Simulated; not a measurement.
# How long does HSE06 take for Na31VF32?

The system is a supercell of composition Na31VF32 with a charge of +2 per cell. A run at the HSE06 level (64 atoms, 1×1×1 shifted k mesh) took 24 s, on one NVIDIA GB200 GPU and 8 threads of an Arm Neoverse V2.

Cell: 64 atoms, edges of 9.260 Å, angles of 90°, 12.41 Å³ per atom. Single points with forces, populations and analysis of states, run with an electronic-structure code. Settings: a 1×1×1 shifted k mesh; no spin polarisation; symmetry off. Hardware for each run: one NVIDIA GB200 GPU and 8 threads of an Arm Neoverse V2.

| Method | Basis | Gap (eV) | Largest force (eV/Å) | Wall time |
| --- | --- | --- | --- | --- |
| r²SCAN | PAW, 500 eV | none | 0.120 | 6.0 s |
| HSE06 | PAW, 420 eV | 3.00 | 0.053 | 24 s |

No cost ratio is given, since the runs differ in settings.

The HSE06 run was launched with `dft run in.yaml --threads 8 --pin off --max-ram 118750MiB --runs-dir r --events-out ev --progress --plain --backend cuda --devices 0, --max-vram 170GiB`.

Times are wall-clock times, each measured once on a host shared with other jobs, which makes it rough. Other jobs may have used the GPU too. The times of the program are those of a development build of December 2026. Gaps lie between the cell's highest filled and lowest empty level on the k mesh. The 1×1×1 mesh is coarse, and a denser one would cost more. Results belong to these settings; their convergence is not shown here.
